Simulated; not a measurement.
# How long does r²SCAN take for B2H4O2Cl2?

B2H4O2Cl2 (SMILES [OH2+][BH2-][O+]=[B-](Cl)Cl) has 10 atoms, and is taken here as neutral and with spin multiplicity 1. A run at the r²SCAN-D4/def2-SVP level (112 basis functions) needed 2.3 s, on 2 threads of an Arm Neoverse V1. Every run below took under ten seconds.

Neighbour distances: B–Cl 1.74 to 1.84 Å, B–O 1.27 to 1.64 Å, O–H 0.96 to 0.99 Å, B–H 1.18 Å. Single points, run with an electronic-structure code. Each run used 2 threads of an Arm Neoverse V1.
- r²SCAN-D4 (def2-SVP, 112 functions; no search from other starts): 2.3 s; energy −1122.52693 hartree, HOMO–LUMO gap 6.71 eV
- HF (STO-3G, 42 functions): 0.22 s; energy −1108.13118 hartree

No cost ratio is given, since the runs differ in settings.

The r²SCAN-D4/def2-SVP run was launched with `dft run input.yaml --threads 2 --pin off --max-ram 5220MiB --events-out events.jsonl --progress --plain --runs-dir runs`.

Each time is the wall time of a single run on a shared host, where other jobs can slow it. The program was a development build of December 2026, and later builds may differ in speed. Unless noted, its times include a search for a lower state from other starts. The results hold for the settings shown, and need not be converged.
